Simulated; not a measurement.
# What HF and r²SCAN cost for InSiH3F2

InSiH3F2 (SMILES F[Si+](F)[InH3-]) has 7 atoms, and is taken here as neutral and with spin multiplicity 1. A run at the r²SCAN-D4/def2-SVP level (87 basis functions) took 5.7 s, on 1 thread of an AMD EPYC (Zen 3).

Neighbour distances: In–Si 2.79 Å, Si–F 1.61 Å, In–H 1.70 to 1.71 Å. Single points, computed with an electronic-structure code. Each run used 1 thread of an AMD EPYC (Zen 3).
- r²SCAN-D4 (def2-SVP, 87 functions; no search from other starts; core potential): 5.7 s; energy −680.83333 hartree, HOMO–LUMO gap 3.08 eV
- HF (STO-3G, 49 functions): 2.0 s; energy −6166.26317 hartree

No ratio is drawn from the two times, since the runs differ in settings.

The r²SCAN-D4/def2-SVP run was launched with `dft run input.yaml --threads 1 --pin off --max-ram 2610MiB --events-out events.jsonl --progress --plain --runs-dir runs`.

Each time is the wall time of a single run on a shared host, where other jobs can slow it. The times of the program are those of a development build of December 2026. Unless noted, its times include a search for a lower state from other starts. Results belong to these settings; their convergence is not shown here.
